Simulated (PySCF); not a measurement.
# C7H9BF3N at 2 levels of theory: results, times and hardware

C7H9BF3N (SMILES FC(F)(F)C[BH2-][n+]1ccccc1) has 21 atoms, and is taken here as neutral and with spin multiplicity 1. An NMR calculation at the PBE0/pcSseg-1 level (249 basis functions) took 56 s in PySCF, on 1 thread of an Arm Neoverse V1. Every run below took under ten minutes.

Neighbour distances include: C–F 1.34 to 1.35 Å, C–N 1.34 Å, C–C 1.39 to 1.49 Å, B–N 1.61 Å. NMR calculations, computed with PySCF 2.14.0 (with in-house routines). Settings: density fitting. Each run used 1 thread of an Arm Neoverse V1.

| Method | Basis | Mean C shielding (ppm) | Mean H shielding (ppm) | HOMO–LUMO gap (eV) | Wall time | Notes |
| --- | --- | --- | --- | --- | --- | --- |
| KT2 | pcSseg-2 (558 functions) | 60.7 | 25.70 | 3.68 | 4.9 min |  |
| PBE0 | pcSseg-1 (249 functions) | 57.5 | 25.65 | 6.37 | 56 s | continuum solvent, methanol |

No ratio is drawn from the two times, since the runs differ in settings.

Times are wall-clock times, each measured once on a shared host, where other jobs can slow it. The results hold for the settings shown, and need not be converged.
